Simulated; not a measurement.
# How long does r²SCAN take for TiW2?

The system is a crystal of composition TiW2. A run at the r²SCAN level (3 atoms, 20×20×20 k mesh) finished in 1.7 min, on 1 thread of an AMD EPYC 9R45 (Zen 5).

Cell: 3 atoms, space group I4/mmm, edges of 5.298 Å, angles of 145.1°, 145.1° and 50.1°, 16.12 Å³ per atom. Single points with forces and stress, computed with an electronic-structure code. Settings: no spin polarisation. Each run used 1 thread of an AMD EPYC 9R45 (Zen 5).
- PBE (plane waves to 420 eV with PAW; 8×8×8 mesh): 1.1 s; no gap, pressure −0.1 GPa, largest force 0.044 eV/Å
- PBEsol (plane waves to 420 eV with PAW; 20×20×20 mesh; also bands on a path, DOS, Bader charges, populations and fields on a grid): 70 s; no gap, pressure −7.3 GPa, largest force 0.132 eV/Å
- r²SCAN (plane waves to 500 eV with PAW; 20×20×20 mesh; also bands on a path, DOS, Bader charges, populations and fields on a grid): 1.7 min; no gap, pressure −3.1 GPa, largest force 0.256 eV/Å

No ratio to PBE is drawn for r²SCAN, since the runs differ in settings.

The r²SCAN run was launched with `dft run input.yaml --threads 1 --pin off --max-ram 3072MiB --backend cpu --events-out ev --progress --plain --runs-dir out`.

Each time is the wall time of a single run on a shared host, where other jobs can slow it. The times of the program are those of a development build of December 2026. The results hold for the settings shown, and need not be converged.
